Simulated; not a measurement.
# CH6FInSn: results and run times by method

CH6FInSn has 10 atoms, and is taken here as neutral and with spin multiplicity 1. A run at the r²SCAN-D4/def2-SVP level (110 basis functions) finished in 1.9 s, on 2 threads of an Intel Xeon 6975P-C (Granite Rapids). Every run below took under ten seconds.

Neighbour distances include: In–Sn 3.37 Å, Sn–F 2.35 Å, In–F 2.18 Å, In–C 2.20 Å. Single points, run with an electronic-structure code. Hardware for each run: 2 threads of an Intel Xeon 6975P-C (Granite Rapids).
- r²SCAN-D4 (def2-SVP, 110 functions; no search from other starts; core potential): 1.9 s; energy −545.96642 hartree, HOMO–LUMO gap 3.67 eV
- HF (STO-3G, 70 functions): 0.87 s; energy −11785.06903 hartree

No ratio is drawn from the two times, since the runs differ in settings.

The r²SCAN-D4/def2-SVP run was launched with `dft run input.yaml --threads 2 --pin off --max-ram 4350MiB --events-out events.jsonl --progress --plain --runs-dir runs`.

Each time is the wall time of a single run on a shared host, where other jobs can slow it. The program was a development build of December 2026, and later builds may differ in speed. Unless noted, its times include a search for a lower state from other starts. Results belong to these settings; their convergence is not shown here.
